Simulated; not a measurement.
# C4H10OSSi at 3 levels of theory: results, times and hardware

C4H10OSSi (SMILES [SiH3]C1(S)CCCO1) has 17 atoms, and is taken here as neutral and with spin multiplicity 1. A run at the CCSD(T)/def2-SVP level (156 basis functions) finished in 1.9 min, on 2 threads of an Intel Xeon at 2.5 GHz (Skylake/Cascade Lake). Every run below took under five minutes.

Neighbour distances include: C–S 1.89 Å, Si–C 1.91 Å, C–O 1.40 to 1.43 Å, C–C 1.54 Å. Single points, run with an electronic-structure code. Each one ran with 2 threads of an Intel Xeon at 2.5 GHz (Skylake/Cascade Lake).
- MP2 (def2-TZVPP, 379 functions; 15 frozen orbitals): 53 s; energy −919.92885 hartree, correlation energy −1.22158 hartree
- CCSD(T) (def2-SVP, 156 functions; 15 frozen orbitals): 1.9 min; energy −919.29723 hartree, correlation energy −1.09069 hartree

No cost ratio is given, since the runs differ in settings.

Another geometry was used too. Neighbour distances include: C–S 1.88 Å, Si–C 1.91 Å, C–O 1.40 to 1.43 Å, C–C 1.52 to 1.53 Å. Single point, computed with an electronic-structure code. Settings: def2-SVP (156 functions); no search from other starts. r²SCAN-D4 took 7.5 s on 2 threads of an Intel Xeon at 2.5 GHz (Skylake/Cascade Lake). Result: energy −920.75810 hartree, HOMO–LUMO gap 5.53 eV.

The CCSD(T)/def2-SVP run was launched with `dft run input.yaml --threads 2 --pin off --max-ram 5220MiB --events-out events.jsonl --progress --plain --runs-dir runs`.

Times are wall-clock times, each measured once on a shared host, where other jobs can slow it. The times of the program are those of a development build of December 2026. Unless noted, its times include a search for a lower state from other starts. Results belong to these settings; their convergence is not shown here.
